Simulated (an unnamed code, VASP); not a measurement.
# What r²SCAN cost for Rh2Al3

The system is a crystal of composition Rh2Al3. A relaxation of cell and atoms at the r²SCAN level (5 atoms, 16×16×16 k mesh) needed 3.8 min in the unnamed code, on 1 thread of an Arm Neoverse V1.

Starting cell: 5 atoms, space group I4/mmm, edges of 7.457 Å, angles of 156°, 156° and 34.2°, 13.72 Å³ per atom. Relaxation of cell and atoms, computed with the unnamed code. Settings: plane waves to 500 eV with PAW; a 16×16×16 k mesh; no spin polarisation. r²SCAN took 3.8 min on 1 thread of an Arm Neoverse V1. Result: relaxed volume 13.70 Å³/atom, no gap.

Starting cell: 5 atoms, space group I4/mmm, edges of 7.389 Å, angles of 156.2°, 156.2° and 33.9°, 13.13 Å³ per atom. Relaxation of cell and atoms, computed with VASP 6.6.1. Settings: plane waves to 500 eV with PAW (Al, Rh_pv); a 10×10×10 k mesh; no spin polarisation; PBEsol. Result: relaxed volume 13.67 Å³/atom, no gap.

A busy host probably lengthened the run of PBEsol.

The r²SCAN run was launched with `dft run input.yaml --threads 1 --pin off --max-ram 2560MiB --backend cpu --events-out ev --progress --plain --runs-dir out`.

Each time is the wall time of a single run on a host shared with other jobs, which makes it rough. The times of the unnamed code are those of a development build of December 2026. The results hold for the settings shown, and need not be converged.
